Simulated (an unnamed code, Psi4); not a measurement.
# C3H3F3 at 15 levels of theory: results, times and hardware

C3H3F3 has 9 atoms, and is taken here with a charge of +1 and with spin multiplicity 2. A run at the CCSD(T)/def2-SVP level (99 basis functions) needed 4.2 min in the unnamed code, on 1 thread of an Arm Neoverse V1.

Neighbour distances: C–F 1.34 Å, C–C 1.32 to 1.49 Å, C–H 1.08 Å. Single points, computed with the unnamed code. Settings: def2-SVP (99 functions); unrestricted. Each run used 1 thread of an Arm Neoverse V1.

| Method | Energy (hartree) | Correlation energy (hartree) | Wall time | Notes |
| --- | --- | --- | --- | --- |
| PBE | −414.48495 | – | 17 s |  |
| revPBE | −414.78310 | – | 16 s |  |
| r²SCAN | −414.71633 | – | 37 s |  |
| HF | −412.96103 | – | 5.1 s |  |
| B3LYP | −414.90695 | – | 19 s |  |
| PBE0 | −414.48909 | – | 18 s |  |
| ωB97M-V | −414.78270 | – | 2.8 min |  |
| B2PLYP | −414.55826 | – | 22 s | 6 frozen orbitals |
| MP2 | −413.85280 | −0.89177 | 6.0 s | 6 frozen orbitals |
| RPA@PBE | −414.27787 | −1.41135 | 37 s | 6 frozen orbitals |
| CCSD(T) | −413.91172 | −0.95069 | 4.2 min | 6 frozen orbitals |

No ratio to PBE is drawn for the higher levels, because of different settings or searches for a lower state. MP2 gives 94 % of the correlation energy of CCSD(T).

The geometry is the same as above. Single points, computed with Psi4 1.11. Settings: def2-SVP (99 functions); unrestricted.

| Method | Energy (hartree) | Correlation energy (hartree) | Notes |
| --- | --- | --- | --- |
| PBE | −414.48495 | – | also forces |
| TPSS | −414.95632 | – | also forces |
| HF | −412.82574 | – |  |
| ωB97X | −414.73990 | – | also forces |
| DSD-PBEP86 | −414.16697 | – | 6 frozen orbitals; density fitting for correlation |
| MP2 | −413.77287 | −0.94714 | 6 frozen orbitals |
| MP3 | −413.78383 | −0.95809 | 6 frozen orbitals |

The CCSD(T) run was launched with `dft run run.yaml --threads 1 --pin off --max-ram 3480MiB --events-out events.jsonl --progress --plain --runs-dir runs`.

Times are wall-clock times, each measured once on a shared host, where other jobs can slow it. The unnamed code was a development build of December 2026, and later builds may differ in speed. Unless noted, its times include a search for a lower state from other starts. Results belong to these settings; their convergence is not shown here.
